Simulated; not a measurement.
C3H8OSi: results and run times by method

C3H8OSi (SMILES C=CO[SiH2]C) has 13 atoms, and is taken here as neutral and with spin multiplicity 1. A run at the CCSD(T)/def2-TZVPP level (278 basis functions) needed 20 s, on one NVIDIA H100 GPU and 2 threads of an AMD EPYC 7R13 (Zen 3). Every run below took under a minute.

Neighbour distances include: Si–O 1.66 Å, Si–C 1.85 Å, C–O 1.35 Å, C–C 1.33 Å. Single points, computed with an electronic-structure code. Each run used one NVIDIA H100 GPU and 2 threads of an AMD EPYC 7R13 (Zen 3).

Method     Basis                       Energy (hartree)  Correlation energy (hartree)  HOMO–LUMO gap (eV)  Dipole (D)  Wall time  Notes
PBE-D4     def2-TZVPP (278 functions)  −483.56408        –                             5.34                0.85        23 s       also forces
r²SCAN-D4  def2-TZVPP (278 functions)  −483.82103        –                             5.82                0.83        24 s       also forces
B3LYP-D4   def2-TZVPP (278 functions)  −484.00399        –                             7.09                0.73        22 s       also forces
PBE0-D4    def2-TZVPP (278 functions)  −483.61119        –                             7.57                –           20 s
ωB97X-V    def2-TZVPP (278 functions)  −483.85131        –                             12.08               –           23 s
B2PLYP     def2-TZVPP (278 functions)  −483.67560        –                             –                   –           21 s       9 frozen orbitals
MP2        def2-QZVPP (538 functions)  −483.11310        −0.92122                      –                   –           24 s       9 frozen orbitals
CCSD(T)    def2-TZVPP (278 functions)  −483.11899        −0.94566                      –                   –           20 s       9 frozen orbitals

No ratio to PBE-D4/def2-TZVPP is drawn for the higher levels, because of different settings or a GPU on a shared host. A busy host probably lengthened these runs.

The CCSD(T)/def2-TZVPP run was launched with:
    dft run in.yaml --threads 2 --pin off --events-out ev --progress --plain --max-ram 32768MiB --backend cuda --devices 0, --max-vram 18GiB

Times are wall-clock times, each measured once on a shared host, where other jobs can slow it. Other jobs may have used the GPU too. The times of the program are those of a development build of December 2026. Unless noted, its times include a search for a lower state from other starts. The results hold for the settings shown, and need not be converged.
